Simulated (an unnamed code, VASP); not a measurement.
Timings for NiSe: PBE, PBE0 and more

The system is a crystal of composition NiSe. A run at the PBE0 level (2 atoms, 4×4×4 k mesh) needed 7.7 min in VASP, with 1 MPI rank on an AMD EPYC 7R13 (Zen 3).

Cell: 2 atoms, space group Fm-3m, edges of 3.623 Å, angles of 60°, 16.82 Å³ per atom. Single points, computed with VASP 6.6.1.

Method  Basis                 k mesh  Gap (eV)  Pressure (GPa)  Net moment (μB)  Wall time  Hardware                                                Notes
PBE+U   PAW (Ni, Se), 600 eV  8×8×8   none      −3.2            1.29             39 min     1 MPI rank, Intel Xeon Platinum 8559C (Emerald Rapids)  U = 2.94 eV on Ni; spin-polarised; symmetry off; also populations and fields on a grid
PBE0    PAW (Ni, Se), 520 eV  4×4×4   none      −8.8            –                7.7 min    1 MPI rank, AMD EPYC 7R13 (Zen 3)                       no spin polarisation

No cost ratio is given, since the runs differ in hardware and settings. The time of PBE0 includes a first step with PBE, which took 4.6 s. A busy host probably lengthened the run of PBE0.

Starting cell: 2 atoms, space group Fm-3m, edges of 3.588 Å, angles of 60°, 16.33 Å³ per atom. Relaxation of cell and atoms, computed with the unnamed code. Further output: populations. Settings: plane waves to 500 eV with PAW; a 14×14×14 k mesh; spin-polarised; r²SCAN. Result: relaxed volume 15.49 Å³/atom, no gap, net moment 0.68 μB.

Each step of the PBE0 run was launched with:
    mpirun -np 1 vasp_std > vasp.out

Each time is the wall time of a single run on a host shared with other jobs, which makes it rough. The unnamed code was a development build of December 2026. The 4×4×4 mesh is coarse, and a denser one would cost more. Some runs may not have reached the lowest state. The results hold for the settings shown, and need not be converged.
